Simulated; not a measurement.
# SrHfN2: results and run times by method

The system is a crystal of composition SrHfN2. A run at the r²SCAN level (8 atoms, 6×4×6 k mesh) needed 68 s, on 2 threads of an Arm Neoverse V1. Every run below took under five minutes.

Cell: 8 atoms, space group Pmn2_1, edges of 3.804, 7.063 and 5.253 Å, angles of 90°, 17.64 Å³ per atom. Single points with forces, stress and bands on a path, run with an electronic-structure code. Settings: a 6×4×6 k mesh; no spin polarisation. Each run used 2 threads of an Arm Neoverse V1.
- PBE (plane waves to 420 eV with PAW): 32 s; gap 2.18 eV, pressure 1.9 GPa, largest force 0.298 eV/Å
- r²SCAN (plane waves to 500 eV with PAW): 68 s; gap 2.56 eV, pressure 0.0 GPa, largest force 0.000 eV/Å

No cost ratio is given, since the runs differ in settings.

Starting cell: 8 atoms, space group Pmn2_1, edges of 3.813, 7.016 and 5.153 Å, angles of 90°, 17.23 Å³ per atom. Relaxation of cell and atoms, computed with an electronic-structure code. Settings: plane waves to 500 eV with PAW; a 6×4×4 k mesh; no spin polarisation. r²SCAN+rVV10 took 2.3 min on 4 threads of an Arm Neoverse V1. Result: relaxed volume 17.45 Å³/atom, gap 2.53 eV.

The r²SCAN run was launched with `dft run input.yaml --threads 2 --pin off --max-ram 3686MiB --backend cpu --events-out ev --progress --plain --runs-dir out`.

Each time is the wall time of a single run on a host shared with other jobs, which makes it rough. The times of the program are those of a development build of December 2026. Gaps are read on the k mesh, which can miss the band edges. The results hold for the settings shown, and need not be converged.
